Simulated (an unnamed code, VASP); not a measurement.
# How long does HSE06 take for TaSi2?

The system is a crystal of composition TaSi2. A run at the HSE06 level (9 atoms, 4×4×4 k mesh) took 79 s in the unnamed code, on one NVIDIA H100 GPU and 2 threads of an AMD EPYC 7R13 (Zen 3).

Cell: 9 atoms, space group P6_222, edges of 4.780, 4.780 and 6.564 Å, angles of 90°, 90° and 120°, 14.43 Å³ per atom. Single points with forces and stress, run with the unnamed code. Settings: no spin polarisation.

| Method | Basis | k mesh | Gap (eV) | Pressure (GPa) | Largest force (eV/Å) | Wall time | Hardware | Notes |
| --- | --- | --- | --- | --- | --- | --- | --- | --- |
| PBE | PAW, 420 eV | 6×6×4 | none | 3.5 | 0.758 | 3.4 s | 1 thread, AMD EPYC 9R45 (Zen 5) |  |
| r²SCAN | PAW, 500 eV | 5×5×3 | none | 0.2 | 0.843 | 6.8 s | 4 threads, Arm Neoverse V1 | also fields on a grid |
| HSE06 | PAW, 420 eV | 4×4×4 | none | −0.3 | 0.965 | 79 s | 1 × NVIDIA H100 + 2 threads, AMD EPYC 7R13 (Zen 3) | also fields on a grid |
| PBE0 | PAW, 420 eV | 4×4×4 | none | −0.6 | 1.018 | 45 s | 1 × NVIDIA H100 + 2 threads, AMD EPYC 7R13 (Zen 3) | also fields on a grid |

No ratio to PBE is drawn for r²SCAN, HSE06 or PBE0, since the runs differ in hardware and settings. The forces show that the atoms are well away from equilibrium.

The starting cell is the same as above. Relaxations of cell and atoms, run with VASP 6.6.1. Settings: plane waves to 600 eV with PAW (Si, Ta_pv); a 7×7×4 k mesh; no spin polarisation. Each run used 1 MPI rank on an Intel Xeon Platinum 8259CL (Cascade Lake).

| Method | Relaxed volume (Å³/atom) | Gap (eV) |
| --- | --- | --- |
| PBE-D4 | 14.33 | none |
| r²SCAN | 14.42 | none |

The cell relaxes to 14.42 Å³ per atom with r²SCAN, against 14.33 with PBE-D4. r²SCAN includes a first step with PBE.

Each step of the r²SCAN (VASP) run was launched with `mpirun -np 1 vasp_std > vasp.out`.

Each time is the wall time of a single run on a host shared with other jobs, which makes it rough. Other jobs may have used the GPU too. The unnamed code was a development build of December 2026, and later builds may differ in speed. Results belong to these settings; their convergence is not shown here.
